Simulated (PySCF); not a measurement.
C5H8O2 at 2 levels of theory: results, times and hardware

C5H8O2 (SMILES COC=CC(C)=O) has 15 atoms, and is taken here as neutral and with spin multiplicity 1. A TDDFT calculation at the PBE0/def2-SVPD level (210 basis functions) needed 31 s in PySCF, on 1 thread of an Intel Xeon Platinum 8488C (Sapphire Rapids). Every run below took under five minutes.

Neighbour distances: C–O 1.21 to 1.41 Å, C–C 1.34 to 1.51 Å, C–H 1.08 to 1.09 Å. TDDFT calculations with polarisability, computed with PySCF 2.14.0 (with in-house routines). Settings: density fitting. Each one ran with 1 thread of an Intel Xeon Platinum 8488C (Sapphire Rapids).

Method  Basis                        Lowest singlet excitation (eV)  HOMO–LUMO gap (eV)  Wall time  Notes
BP86    Sadlej pVTZ (240 functions)  3.52                            3.35                62 s       3 singlets
PBE0    def2-SVPD (210 functions)    4.00                            5.98                31 s       6 singlets and 2 triplets

No ratio is drawn from the two times, since the runs differ in settings.

Each time is the wall time of a single run on a host shared with other jobs, which makes it rough. The results hold for the settings shown, and need not be converged.
